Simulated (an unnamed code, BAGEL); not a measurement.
# C3H2FN at 2 levels of theory: results, times and hardware

C3H2FN (SMILES N#CC=CF) has 7 atoms, and is taken here as neutral and with spin multiplicity 3, which need not be its ground state. A run at the r²SCAN-D4/def2-SVP level (80 basis functions) needed 1.8 s in the unnamed code, on 2 threads of an Arm Neoverse V2.

Neighbour distances: C–F 1.33 Å, C–N 1.15 Å, C–C 1.33 to 1.41 Å, C–H 1.08 Å. Single point, computed with the unnamed code. Settings: def2-SVP (80 functions); unrestricted; no search from other starts. r²SCAN-D4 took 1.8 s on 2 threads of an Arm Neoverse V2. Result: energy −269.58111 hartree.

Neighbour distances: C–F 1.33 Å, C–N 1.15 Å, C–C 1.33 to 1.41 Å, C–H 1.08 Å. Single point, computed with BAGEL 1.2.2. Settings: cc-pVDZ (80 functions); restricted open-shell; density fitting with qzvpp-jkfit. HF took 2.2 s on 1 thread of an Arm Neoverse V1. Result: energy −268.50349 hartree, dipole 2.22 D.

The r²SCAN-D4/def2-SVP run was launched with `dft run input.yaml --threads 2 --pin off --max-ram 5220MiB --events-out events.jsonl --progress --plain --runs-dir runs`.

Each time is the wall time of a single run on a shared host, where other jobs can slow it. The times of the unnamed code are those of a development build of December 2026. Results belong to these settings; their convergence is not shown here.
